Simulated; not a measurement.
# What PBE and PBE0 cost for C4H12BrN

C4H12BrN has 18 atoms, and is taken here with a charge of −1 and with spin multiplicity 2. A run at the PBE0-D4/def2-TZVPD level (350 basis functions) needed 33 s, on 4 threads of an Arm Neoverse V2. Every run below took under a minute.

Neighbour distances: C–N 1.49 to 1.51 Å, C–H 1.10 to 1.11 Å. No bond of normal length joins C4H12N and Br, which come within 2.46 Å. Single points, run with an electronic-structure code. Settings: unrestricted; no search from other starts. Hardware for each run: 4 threads of an Arm Neoverse V2.
- PBE-D4 (def2-TZVPD, 350 functions; started from an earlier run): 16 s; energy −2787.93976 hartree
- r²SCAN-D3(BJ)-ATM (STO-3G, 55 functions; scalar-relativistic): 14 s; energy −2781.88679 hartree
- PBE0-D4 (def2-TZVPD, 350 functions): 33 s; energy −2788.05955 hartree

No ratio to PBE-D4/def2-TZVPD is drawn for r²SCAN-D3(BJ)-ATM/STO-3G or PBE0-D4/def2-TZVPD, since the runs differ in settings. The highest filled level lies above zero in at least one run, where the extra charge is then held only by the finite basis.

The PBE0-D4/def2-TZVPD run was launched with `dft run in.yaml --threads 4 --pin off --events-out ev --progress --plain --max-ram 8704MiB`.

Each time is the wall time of a single run on a shared host, where other jobs can slow it. The times of the program are those of a development build of December 2026. The results hold for the settings shown, and need not be converged.
